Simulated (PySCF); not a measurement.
Timings for ErNH6O3: revPBE, B3LYP and more

ErNH6O3 has 11 atoms, and is taken here as neutral and with spin multiplicity 1. A run at the B3LYP level (119 basis functions) took 8.3 s in PySCF, on 2 threads of an Arm Neoverse V1, building on an earlier run. Every run below took under a minute.

Neighbour distances: Er–O 2.04 Å, Er–N 2.48 Å, O–H 0.95 Å, N–H 1.02 Å. Single points with forces, computed with PySCF 2.14.0. Settings: Er lcecp-1-SVP with ECP57, O def2-SVP, H def2-SVP, N def2-SVP (119 functions); density fitting; 11 f electrons in the core, outside the multiplicity; started from an earlier run. Each one ran with 2 threads of an Arm Neoverse V1.

Method  Energy (hartree)  HOMO–LUMO gap (eV)  Dipole (D)  Wall time
revPBE  −322.22937        4.47                4.14        9.7 s
M06-L   −322.26003        5.60                4.05        14 s
r²SCAN  −322.16396        5.42                4.18        13 s
B3LYP   −322.31352        6.24                4.19        8.3 s

No ratio to revPBE is drawn for M06-L, r²SCAN or B3LYP, because of a start from an earlier run.

The B3LYP run was launched with:
    OMP_NUM_THREADS=2 python run.py

Each time is the wall time of a single run on a shared host, where other jobs can slow it. Results belong to these settings; their convergence is not shown here.
